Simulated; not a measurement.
# How long does CCSD(T) take for BGeSiH5O?

BGeSiH5O (SMILES [BH]1O[SiH2][GeH2]1) has 9 atoms, and is taken here as neutral and with spin multiplicity 1. A run at the CCSD(T)/def2-SVP level (103 basis functions) needed 7.8 s, on 2 threads of an Arm Neoverse V1.

Neighbour distances include: Ge–Si 2.42 Å, B–Ge 2.14 Å, Si–O 1.77 Å, B–O 1.36 Å. Single points, run with an electronic-structure code. Each run used 2 threads of an Arm Neoverse V1.
- PBE0 (def2-TZVPD, 219 functions; also forces): 8.4 s; energy −2469.16718 hartree, HOMO–LUMO gap 5.87 eV, dipole 1.03 D
- MP2 (def2-TZVPP, 222 functions; 16 frozen orbitals): 5.4 s; energy −2467.56351 hartree, correlation energy −0.70853 hartree
- CCSD(T) (def2-SVP, 103 functions; 16 frozen orbitals): 7.8 s; energy −2467.01021 hartree, correlation energy −0.64624 hartree

No ratio to PBE0/def2-TZVPD is drawn for MP2/def2-TZVPP or CCSD(T)/def2-SVP, since the runs differ in settings.

Another geometry was used too. Neighbour distances include: Ge–Si 2.37 Å, B–Ge 2.08 Å, Si–O 1.71 Å, B–O 1.32 Å. Single point, computed with an electronic-structure code. Settings: def2-SVP (103 functions); no search from other starts. r²SCAN-D4 took 1.8 s on 2 threads of an Arm Neoverse V1. Result: energy −2469.09265 hartree.

The CCSD(T)/def2-SVP run was launched with `dft run input.yaml --threads 2 --pin off --max-ram 4350MiB --events-out events.jsonl --progress --plain --runs-dir runs`.

Each time is the wall time of a single run on a shared host, where other jobs can slow it. The program was a development build of December 2026, and later builds may differ in speed. Unless noted, its times include a search for a lower state from other starts. The results hold for the settings shown, and need not be converged.
